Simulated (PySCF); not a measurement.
# How long does PBE0 take for C4H5F4NO?

C4H5F4NO (SMILES CNC(=O)C(F)C(F)(F)F) has 15 atoms, and is taken here as neutral and with spin multiplicity 1. An NMR calculation at the PBE0/pcSseg-1 level (195 basis functions) finished in 24 s in PySCF, on 1 thread of an Arm Neoverse V2. Every run below took under a minute.

Neighbour distances include: C–F 1.33 to 1.37 Å, C–O 1.21 Å, C–N 1.34 to 1.44 Å, C–C 1.53 to 1.55 Å. NMR calculations with field gradients, computed with PySCF 2.14.0 (with in-house routines). Settings: density fitting. Hardware for each run: 1 thread of an Arm Neoverse V2.

| Method | Basis | Mean C shielding (ppm) | Mean H shielding (ppm) | HOMO–LUMO gap (eV) | Wall time |
| --- | --- | --- | --- | --- | --- |
| revPBE | 6-31G (100 functions) | 98.7 | 29.14 | 5.16 | 19 s |
| PBE0 | pcSseg-1 (195 functions) | 83.6 | 27.68 | 7.91 | 24 s |

No cost ratio is given, since the runs differ in settings.

Each time is the wall time of a single run on a host shared with other jobs, which makes it rough. Results belong to these settings; their convergence is not shown here.
